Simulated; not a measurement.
# How long does CCSD(T) take for C4H?

C4H has 5 atoms, and is taken here with a charge of +1 and with spin multiplicity 3, which need not be its ground state. A run at the CCSD(T)/def2-TZVPP level (138 basis functions) finished in 26 s, on 4 threads of an Arm Neoverse V1, building on an earlier run. Every run below took under a minute.

Neighbour distances: C–C 1.37 to 1.54 Å, C–H 1.08 Å. Single points, run with an electronic-structure code. Settings: unrestricted; no search from other starts. Hardware for each run: 4 threads of an Arm Neoverse V1.

| Method | Basis | Energy (hartree) | Correlation energy (hartree) | Wall time | Notes |
| --- | --- | --- | --- | --- | --- |
| BLYP-D4 | def2-TZVP (130 functions) | −152.39290 | – | 1.2 s | started from an earlier run |
| PBE-D4 | def2-TZVP (130 functions) | −152.24402 | – | 1.4 s | started from an earlier run |
| B97M-V | def2-TZVP (130 functions) | −152.44825 | – | 3.7 s | started from an earlier run |
| r²SCAN-D4 | def2-TZVP (130 functions) | −152.35205 | – | 2.4 s | started from an earlier run |
| HF | STO-3G (21 functions) | −149.57589 | – | 0.15 s |  |
| PBE0-D4 | def2-TZVP (130 functions) | −152.24765 | – | 1.5 s | started from an earlier run |
| ωB97X-V | def2-TZVP (130 functions) | −152.37939 | – | 4.1 s | started from an earlier run |
| PBE-QIDH | def2-TZVP (130 functions) | −152.20710 | – | 2.4 s | 4 frozen orbitals; started from an earlier run |
| MP2 | def2-TZVP (130 functions) | −152.03169 | −0.50730 | 0.80 s | 4 frozen orbitals; started from an earlier run |
| RPA@PBE | def2-TZVP (130 functions) | −152.32502 | −0.84562 | 1.6 s | 4 frozen orbitals; started from an earlier run |
| CCSD(T) | def2-TZVPP (138 functions) | −152.08668 | −0.56193 | 26 s | 4 frozen orbitals; started from an earlier run |

No ratio to PBE-D4/def2-TZVP is drawn for the higher levels, because of different settings or a start from an earlier run. ⟨S²⟩ of the unrestricted determinant reaches 2.36, against 2.00 for a pure spin state.

The CCSD(T)/def2-TZVPP run was launched with `dft run in.yaml --threads 4 --pin off --events-out ev --progress --plain --max-ram 3916MiB`.

Times are wall-clock times, each measured once on a shared host, where other jobs can slow it. The program was a development build of December 2026, and later builds may differ in speed. The results hold for the settings shown, and need not be converged.
